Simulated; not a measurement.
# What r²SCAN and HSE06 cost for SiO2

The system is a periodic cell of composition SiO2. A run at the HSE06 level (216 atoms, 1×1×1 k mesh) needed 3.3 min, on one NVIDIA GB300 GPU and 8 threads of an Arm Neoverse V2. Every run below took under five minutes.

Cell: 216 atoms, space group P4_2/mnm, edges of 12.590, 12.590 and 10.705 Å, angles of 90°, 7.86 Å³ per atom. Single points with forces, populations and analysis of states, run with an electronic-structure code. Settings: a 1×1×1 k mesh; no spin polarisation. Each run used one NVIDIA GB300 GPU and 8 threads of an Arm Neoverse V2.
- r²SCAN (plane waves to 500 eV with PAW): 8.8 s; gap 6.36 eV, largest force 0.059 eV/Å
- HSE06 (plane waves to 420 eV with PAW): 3.3 min; gap 7.51 eV, largest force 0.120 eV/Å

No cost ratio is given, since the runs differ in settings.

Times are wall-clock times, each measured once on a host shared with other jobs, which makes it rough. Other jobs may have used the GPU too. The program was a development build of December 2026, and later builds may differ in speed. Gaps are read on the k mesh, which can miss the band edges. The results hold for the settings shown, and need not be converged.
